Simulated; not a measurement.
# LiBr2: results and run times by method

LiBr2 (SMILES BrBr.[Li+]) has 3 atoms, and is taken here with a charge of +1 and with spin multiplicity 1. A run at the CCSD(T)/def2-TZVPPD level (136 basis functions) needed 11 s, on 2 threads of an Arm Neoverse V2.

Neighbour distances: Br–Br 2.30 Å. No bond of normal length joins Li and Br2, which come within 4.98 Å. Single points, run with an electronic-structure code. Settings: def2-TZVPPD (136 functions). Hardware for each run: 2 threads of an Arm Neoverse V2.
- PBE-D4: 1.7 s; energy −5154.79772 hartree
- r²SCAN-D4: 3.4 s; energy −5155.55744 hartree
- B3LYP-D4: 2.9 s; energy −5155.65493 hartree
- PBE0-D4: 2.4 s; energy −5154.97680 hartree, HOMO–LUMO gap 4.51 eV
- ωB97M-V: 9.0 s; energy −5155.29551 hartree
- CCSD(T) (18 frozen orbitals): 11 s; energy −5152.67806 hartree, correlation energy −0.61561 hartree

With matching settings and hardware, r²SCAN-D4 took about 2.0 times as long as PBE-D4, ωB97M-V about 5.3 times and CCSD(T) about 6.4 times.

The CCSD(T) run was launched with `dft run in.yaml --threads 2 --pin off --events-out ev --progress --plain --max-ram 5222MiB`.

Times are wall-clock times, each measured once on a shared host, where other jobs can slow it. The times of the program are those of a development build of December 2026. Unless noted, its times include a search for a lower state from other starts. Results belong to these settings; their convergence is not shown here.
